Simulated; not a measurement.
Timings for PdCl2: PBE, CCSD(T) and more

PdCl2 has 3 atoms, and is taken here with a charge of −1 and with spin multiplicity 2. A run at the CCSD(T)/def2-TZVPD level (132 basis functions) took 15 s, on 4 threads of an Arm Neoverse V1, building on an earlier run. Every run below took under a minute.

Neighbour distances: Pd–Cl 2.17 Å. Single points, computed with an electronic-structure code. Settings: def2-TZVPD (132 functions); unrestricted; core potential. Each run used 4 threads of an Arm Neoverse V1.

Method     Energy (hartree)  Correlation energy (hartree)  Wall time  Notes
PBE-D4     −1048.12162       –                             1.8 s      no search from other starts; started from an earlier run
r²SCAN-D4  −1048.45703       –                             4.4 s      no search from other starts; started from an earlier run
PBE0-D4    −1048.15910       –                             3.1 s
CCSD(T)    −1047.09062       −0.90856                      15 s       10 frozen orbitals; no search from other starts; started from an earlier run

No ratio to PBE-D4 is drawn for r²SCAN-D4, PBE0-D4 or CCSD(T), because of different settings or a start from an earlier run. The highest filled level lies above zero in at least one run, where the extra charge is then held only by the finite basis.

The CCSD(T) run was launched with:
    dft run in.yaml --threads 4 --pin off --events-out ev --progress --plain --max-ram 3916MiB

Each time is the wall time of a single run on a shared host, where other jobs can slow it. The times of the program are those of a development build of December 2026. Unless noted, its times include a search for a lower state from other starts. The results hold for the settings shown, and need not be converged.
